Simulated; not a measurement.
# The cost of calculations on TiZn2Se4

The system is a crystal of composition TiZn2Se4. A relaxation of cell and atoms at the r²SCAN+rVV10 level (7 atoms, 8×8×8 k mesh) finished in 3.4 min, on 4 threads of an Arm Neoverse V1. Every run below took under five minutes.

Starting cell: 7 atoms, space group R-3m, edges of 13.335 Å, angles of 16°, 22.34 Å³ per atom. Relaxation of cell and atoms, run with an electronic-structure code. Further output: fields on a grid. Settings: plane waves to 500 eV with PAW; an 8×8×8 k mesh; no spin polarisation. r²SCAN+rVV10 took 3.4 min on 4 threads of an Arm Neoverse V1. Result: relaxed volume 22.98 Å³/atom, no gap.

Starting cell: 7 atoms, space group P1, edges of 13.279, 13.314 and 13.243 Å, angles of 16.1°, 16.1° and 16°, 22.37 Å³ per atom. Relaxation of cell and atoms, run with an electronic-structure code. Settings: plane waves to 420 eV with PAW; a 6×6×6 k mesh; no spin polarisation. PBEsol took 3.0 min on 4 threads of an Arm Neoverse V1. Result: relaxed volume 22.42 Å³/atom, no gap.

The r²SCAN+rVV10 run was launched with `dft run input.yaml --threads 4 --pin off --max-ram 4608MiB --backend cpu --events-out ev --progress --plain --runs-dir out`.

Times are wall-clock times, each measured once on a host shared with other jobs, which makes it rough. The program was a development build of December 2026, and later builds may differ in speed. Results belong to these settings; their convergence is not shown here.
